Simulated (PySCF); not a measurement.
# How long does CAM-B3LYP take for LaNH3Cl3?

LaNH3Cl3 has 8 atoms, and is taken here with a charge of −1 and with spin multiplicity 1. A run at the CAM-B3LYP level (114 basis functions) finished in 13 s in PySCF, on 2 threads of an Arm Neoverse V2, building on an earlier run. Every run below took under a minute.

Neighbour distances: La–Cl 2.84 Å, La–N 2.81 Å, N–H 1.02 Å. Single points with forces, computed with PySCF 2.14.0. Settings: La lcecp-0-SVP with ECP47, Cl def2-SVP, N def2-SVP, H def2-SVP (114 functions); density fitting; one f electron in the core, outside the multiplicity; started from an earlier run. Each one ran with 2 threads of an Arm Neoverse V2.
- CAM-B3LYP: 13 s; energy −1463.10543 hartree, HOMO–LUMO gap 7.54 eV
- TPSSh: 15 s; energy −1463.17721 hartree, HOMO–LUMO gap 4.92 eV

No ratio is drawn from the two times, because of a start from an earlier run.

The CAM-B3LYP run was launched with `OMP_NUM_THREADS=2 python run.py`.

Times are wall-clock times, each measured once on a host shared with other jobs, which makes it rough. The results hold for the settings shown, and need not be converged.
